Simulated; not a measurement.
How long does r²SCAN take for La3ScN4?

The system is a crystal of composition La3ScN4. A run at the r²SCAN level (8 atoms, 8×8×8 k mesh) took 23 s, on 2 threads of an Arm Neoverse V2.

Cell: 8 atoms, space group I4/mmm, edges of 6.275 Å, angles of 131.7°, 131.7° and 70.7°, 16.86 Å³ per atom. Single points with forces, stress and bands on a path, computed with an electronic-structure code. Settings: an 8×8×8 k mesh; no spin polarisation. Hardware for each run: 2 threads of an Arm Neoverse V2.

Method  Basis        Gap (eV)  Pressure (GPa)  Largest force (eV/Å)  Wall time
PBE     PAW, 420 eV  none      0.7             0.054                 11 s
r²SCAN  PAW, 500 eV  none      0.0             0.003                 23 s

No ratio is drawn from the two times, since the runs differ in settings.

The r²SCAN run was launched with:
    dft run input.yaml --threads 2 --pin off --max-ram 3686MiB --backend cpu --events-out ev --progress --plain --runs-dir out

Times are wall-clock times, each measured once on a shared host, where other jobs can slow it. The times of the program are those of a development build of December 2026. Results belong to these settings; their convergence is not shown here.
